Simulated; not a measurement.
# What PBE and r²SCAN cost for Mo2CrGe6

The system is a crystal of composition Mo2CrGe6. A run at the r²SCAN level (9 atoms, 16×16×16 k mesh) needed 5.9 min, on 4 threads of an Intel Xeon Platinum 8259CL (Cascade Lake).

Cell: 9 atoms, space group I4/mmm, edges of 12.527 Å, angles of 164.8°, 164.8° and 21.5°, 14.96 Å³ per atom. Single points with forces and stress, run with an electronic-structure code. Settings: no spin polarisation.

| Method | Basis | k mesh | Gap (eV) | Pressure (GPa) | Largest force (eV/Å) | Wall time | Hardware | Notes |
| --- | --- | --- | --- | --- | --- | --- | --- | --- |
| LDA | PAW, 420 eV | 16×16×16 | none | −9.5 | 0.121 | 92 s | 4 threads, Intel Xeon 6975P-C (Granite Rapids) | also bands on a path, DOS, Bader charges, populations and fields on a grid |
| PBE | PAW, 420 eV | 8×8×8 | none | 0.0 | 0.032 | 4.2 s | 4 threads, Intel Xeon 6975P-C (Granite Rapids) |  |
| r²SCAN | PAW, 500 eV | 16×16×16 | none | −4.0 | 0.134 | 5.9 min | 4 threads, Intel Xeon Platinum 8259CL (Cascade Lake) | also bands on a path, DOS, Bader charges, populations and fields on a grid |

No ratio to PBE is drawn for r²SCAN, since the runs differ in hardware and settings.

The r²SCAN run was launched with `dft run input.yaml --threads 4 --pin off --max-ram 8192MiB --backend cpu --events-out ev --progress --plain --runs-dir out`.

Times are wall-clock times, each measured once on a host shared with other jobs, which makes it rough. The program was a development build of December 2026, and later builds may differ in speed. Results belong to these settings; their convergence is not shown here.
